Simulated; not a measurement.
# What PBE and HSE06 cost for Zr32NO64

The system is a supercell of composition Zr32NO64 with a charge of −1 per cell. A run at the HSE06 level (97 atoms, 1×1×1 k mesh) took 84 s, on 8 threads of an Intel Xeon 6975P-C (Granite Rapids), building on an earlier run. Every run below took under five minutes.

Cell: 97 atoms, edges of 10.241, 10.241 and 10.568 Å, angles of 90°, 11.43 Å³ per atom. Single points with forces, run with an electronic-structure code. Settings: a 1×1×1 k mesh; no spin polarisation. Hardware for each run: 8 threads of an Intel Xeon 6975P-C (Granite Rapids).
- PBE (plane waves to 420 eV with PAW (an earlier set); started from an earlier run): 3.0 s; gap 2.70 eV, largest force 0.031 eV/Å
- r²SCAN (plane waves to 500 eV with PAW (an earlier set)): 10 s; gap 3.08 eV, largest force 0.123 eV/Å
- HSE06 (plane waves to 420 eV with PAW (an earlier set); started from an earlier run; also populations and analysis of states): 84 s; gap 4.09 eV, largest force 0.493 eV/Å

No ratio to PBE is drawn for r²SCAN or HSE06, since the runs differ in settings. From PBE to HSE06 the gap goes from 2.70 to 4.09 eV.

The HSE06 run was launched with `dft run input.yaml --threads 8 --pin off --max-ram 19783MiB --backend cpu --events-out ev --progress --plain --runs-dir out`.

Times are wall-clock times, each measured once on a shared host, where other jobs can slow it. The times of the program are those of a development build of December 2026. Gaps lie between the cell's highest filled and lowest empty level on the k mesh. Results belong to these settings; their convergence is not shown here.
